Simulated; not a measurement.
# Pd2B: results and run times by method

The system is a crystal of composition Pd2B. A relaxation of cell and atoms at the r²SCAN level (6 atoms, 8×8×12 k mesh) finished in 8.3 min, on 1 thread of an Arm Neoverse V1. Every run below took under ten minutes.

Starting cell: 6 atoms, space group Pnnm, edges of 4.692, 5.127 and 3.110 Å, angles of 90°, 12.47 Å³ per atom. Relaxations of cell and atoms, computed with an electronic-structure code. Settings: no spin polarisation.

| Method | Basis | k mesh | Relaxed volume (Å³/atom) | Gap (eV) | Wall time | Hardware | Notes |
| --- | --- | --- | --- | --- | --- | --- | --- |
| PBE | PAW, 420 eV | 8×8×12 | 12.91 | none | 2.0 min | 1 thread, Intel Xeon Platinum 8488C (Sapphire Rapids) | also fields on a grid |
| PBEsol | PAW, 420 eV | 12×10×16 | 12.41 | none | 7.6 min | 1 thread, Intel Xeon Platinum 8259CL (Cascade Lake) |  |
| r²SCAN | PAW, 500 eV | 8×8×12 | 12.69 | none | 8.3 min | 1 thread, Arm Neoverse V1 | also fields on a grid |

No ratio to PBE is drawn for r²SCAN, since the runs differ in hardware and settings.

The r²SCAN run was launched with `dft run input.yaml --threads 1 --pin off --max-ram 2560MiB --backend cpu --events-out ev --progress --plain --runs-dir out`.

Each time is the wall time of a single run on a shared host, where other jobs can slow it. The program was a development build of December 2026, and later builds may differ in speed. Results belong to these settings; their convergence is not shown here.
